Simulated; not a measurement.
# The cost of calculations on K2MnSe2

The system is a crystal of composition K2MnSe2. A run at the r²SCAN level (10 atoms, 5×5×5 k mesh) needed 15 s, on 4 threads of an AMD EPYC 9R45 (Zen 5).

Cell: 10 atoms, space group Ibam, edges of 8.168 Å, angles of 128°, 72.3° and 133.6°, 30.44 Å³ per atom. Single points with forces and stress, computed with an electronic-structure code.

| Method | Basis | k mesh | Gap (eV) | Pressure (GPa) | Largest force (eV/Å) | Wall time | Hardware | Notes |
| --- | --- | --- | --- | --- | --- | --- | --- | --- |
| PBE | PAW, 420 eV | 4×4×4 | 1.93 | −0.5 | 0.312 | 20 s | 8 threads, Arm Neoverse V2 | spin-polarised; also populations |
| r²SCAN | PAW (an earlier set), 500 eV | 5×5×5 | none | −4.9 | 1.660 | 15 s | 4 threads, AMD EPYC 9R45 (Zen 5) | no spin polarisation |

No cost ratio is given, since the runs differ in hardware and settings.

The r²SCAN run was launched with `dft run input.yaml --threads 4 --pin off --max-ram 10240MiB --backend cpu --events-out ev --progress --plain --runs-dir out`.

Each time is the wall time of a single run on a shared host, where other jobs can slow it. The program was a development build of December 2026, and later builds may differ in speed. Gaps are read on the k mesh, which can miss the band edges. Results belong to these settings; their convergence is not shown here.
